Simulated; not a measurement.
C5H5NOSi at 3 levels of theory: results, times and hardware

C5H5NOSi (SMILES N#C[SiH]1C=CC(O)=C1) has 13 atoms, and is taken here as neutral and with spin multiplicity 1. A run at the CCSD(T)/def2-SVP level (141 basis functions) took 22 s, on 2 threads of an Intel Xeon 6975P-C (Granite Rapids). Every run below took under a minute.

Neighbour distances include: Si–C 1.84 to 1.87 Å, C–O 1.34 Å, C–N 1.16 Å, C–C 1.34 to 1.49 Å. Single points, computed with an electronic-structure code. Each run used 2 threads of an Intel Xeon 6975P-C (Granite Rapids).

Method   Basis                       Energy (hartree)  Correlation energy (hartree)  Wall time  Notes
MP2      def2-TZVPP (329 functions)  −611.91635        −1.30489                      12 s       12 frozen orbitals
CCSD(T)  def2-SVP (141 functions)    −611.28736        −1.15346                      22 s       12 frozen orbitals

No cost ratio is given, since the runs differ in settings.

Another geometry was used too. Neighbour distances include: Si–C 1.87 to 1.89 Å, C–O 1.35 Å, C–N 1.15 Å, C–C 1.33 to 1.46 Å. Single point, computed with an electronic-structure code. Settings: def2-SVP (141 functions); no search from other starts. r²SCAN-D4 took 2.0 s on 2 threads of an Intel Xeon 6975P-C (Granite Rapids). Result: energy −612.42890 hartree, HOMO–LUMO gap 3.32 eV.

The CCSD(T)/def2-SVP run was launched with:
    dft run input.yaml --threads 2 --pin off --max-ram 5220MiB --events-out events.jsonl --progress --plain --runs-dir runs

Each time is the wall time of a single run on a host shared with other jobs, which makes it rough. The program was a development build of December 2026, and later builds may differ in speed. Unless noted, its times include a search for a lower state from other starts. The results hold for the settings shown, and need not be converged.
